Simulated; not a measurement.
Timings for C2H3BK: HF and r²SCAN

C2H3BK has 7 atoms, and is taken here with a charge of +1 and with spin multiplicity 1. A run at the r²SCAN-D4/def2-SVP level (81 basis functions) needed 5.1 s, on 1 thread of an AMD EPYC (Zen 3). Every run below took under ten seconds.

Neighbour distances include: K–C 3.45 Å, K–B 3.05 Å, C–C 1.32 Å, B–C 1.38 Å. Single points, run with an electronic-structure code. Each one ran with 1 thread of an AMD EPYC (Zen 3).

Method     Basis                    Energy (hartree)  Wall time  Notes
r²SCAN-D4  def2-SVP (81 functions)  −702.25857        5.1 s      no search from other starts
HF         STO-3G (31 functions)    −693.79908        0.63 s

No cost ratio is given, since the runs differ in settings.

The r²SCAN-D4/def2-SVP run was launched with:
    dft run input.yaml --threads 1 --pin off --max-ram 2610MiB --events-out events.jsonl --progress --plain --runs-dir runs

Each time is the wall time of a single run on a shared host, where other jobs can slow it. The program was a development build of December 2026, and later builds may differ in speed. Unless noted, its times include a search for a lower state from other starts. The results hold for the settings shown, and need not be converged.
